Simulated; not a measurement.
# FeRh2Zn: results and run times by method

The system is a crystal of composition FeRh2Zn. A relaxation of cell and atoms at the r²SCAN level (4 atoms, 14×14×14 k mesh) needed 5.6 min, on 1 thread of an Arm Neoverse V2. Every run below took under ten minutes.

Starting cell: 4 atoms, space group Fm-3m, edges of 4.253 Å, angles of 60°, 13.60 Å³ per atom. Relaxations of cell and atoms, computed with an electronic-structure code. Further output: populations. Settings: a 14×14×14 k mesh; spin-polarised.

| Method | Basis | Relaxed volume (Å³/atom) | Gap (eV) | Net moment (μB) | Wall time | Hardware |
| --- | --- | --- | --- | --- | --- | --- |
| PBE | PAW, 420 eV | 13.58 | none | 4.24 | 32 s | 1 thread, AMD EPYC 9R45 (Zen 5) |
| r²SCAN | PAW, 500 eV | 13.26 | none | 4.39 | 5.6 min | 1 thread, Arm Neoverse V2 |

No cost ratio is given, since the runs differ in hardware and settings.

The r²SCAN run was launched with `dft run input.yaml --threads 1 --pin off --max-ram 2560MiB --backend cpu --events-out ev --progress --plain --runs-dir out`.

Each time is the wall time of a single run on a shared host, where other jobs can slow it. The program was a development build of December 2026, and later builds may differ in speed. With spin, its times can include a search for a lower state. Some runs may not have reached the lowest state. Results belong to these settings; their convergence is not shown here.
